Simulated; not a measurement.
# Timings for C2HAlF: r²SCAN, CCSD(T) and more

C2HAlF (SMILES [CH-]=[C-][Al+][F]) has 5 atoms, and is taken here with a charge of −1 and with spin multiplicity 1. A run at the CCSD(T)/def2-SVPD level (95 basis functions) took 8.4 s, on 1 thread of an Arm Neoverse V1.

Neighbour distances: Al–F 1.76 Å, Al–C 2.06 Å, C–C 1.23 Å, C–H 1.07 Å. Single points, run with an electronic-structure code. Each one ran with 1 thread of an Arm Neoverse V1.

| Method | Basis | Energy (hartree) | Correlation energy (hartree) | HOMO–LUMO gap (eV) | Wall time | Notes |
| --- | --- | --- | --- | --- | --- | --- |
| PBE0 | def2-TZVPD (166 functions) | −418.89208 | – | 3.62 | 6.9 s | also forces |
| MP2 | def2-TZVPPD (179 functions) | −418.41047 | −0.63397 | – | 6.0 s | 8 frozen orbitals |
| CCSD(T) | def2-SVPD (95 functions) | −418.05418 | −0.56674 | – | 8.4 s | 8 frozen orbitals |

No ratio to PBE0/def2-TZVPD is drawn for MP2/def2-TZVPPD or CCSD(T)/def2-SVPD, since the runs differ in settings.

Another geometry was used too. Neighbour distances: Al–F 1.76 Å, Al–C 2.08 Å, C–C 1.22 Å, C–H 1.07 Å. Single point, run with an electronic-structure code. Settings: def2-SVPD (95 functions); no search from other starts. r²SCAN-D4 took 3.3 s on 1 thread of an Arm Neoverse V1. Result: energy −418.79214 hartree.

The CCSD(T)/def2-SVPD run was launched with `dft run input.yaml --threads 1 --pin off --max-ram 2610MiB --events-out events.jsonl --progress --plain --runs-dir runs`.

Each time is the wall time of a single run on a shared host, where other jobs can slow it. The program was a development build of December 2026, and later builds may differ in speed. Unless noted, its times include a search for a lower state from other starts. The results hold for the settings shown, and need not be converged.
